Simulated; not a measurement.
The cost of calculations on C3H9ClMoO4

C3H9ClMoO4 has 18 atoms, and is taken here with a charge of +1 and with spin multiplicity 2. A run at the BHLYP-D3(BJ)-ATM/def2-SVP level (192 basis functions) took 90 s, on 4 threads of an AMD EPYC 7R13 (Zen 3). Every run below took under five minutes.

Neighbour distances: Mo–Cl 2.36 Å, Mo–O 1.66 to 1.88 Å, C–O 1.39 to 1.40 Å, C–H 1.09 to 1.10 Å. Single point with forces, run with an electronic-structure code. Settings: STO-3G (80 functions); unrestricted. SVWN5 took 12 s on 4 threads of an AMD EPYC 7R13 (Zen 3). Result: energy −4798.73003 hartree.

Another geometry was used too. Neighbour distances: Mo–Cl 2.34 Å, Mo–O 1.69 to 1.88 Å, C–O 1.41 to 1.44 Å, C–H 0.99 to 1.19 Å. The geometry need not be a minimum. Single point with forces, computed with an electronic-structure code. Settings: def2-SVP (192 functions); restricted open-shell; core potential. BHLYP-D3(BJ)-ATM took 90 s on 4 threads of an AMD EPYC 7R13 (Zen 3). Result: energy −947.94829 hartree.

The BHLYP-D3(BJ)-ATM/def2-SVP run was launched with:
    dft run in.yaml --threads 4 --pin off --events-out ev --progress --plain --max-ram 46080MiB --backend cpu

Times are wall-clock times, each measured once on a shared host, where other jobs can slow it. The program was a development build of December 2026, and later builds may differ in speed. Unless noted, its times include a search for a lower state from other starts. The results hold for the settings shown, and need not be converged.
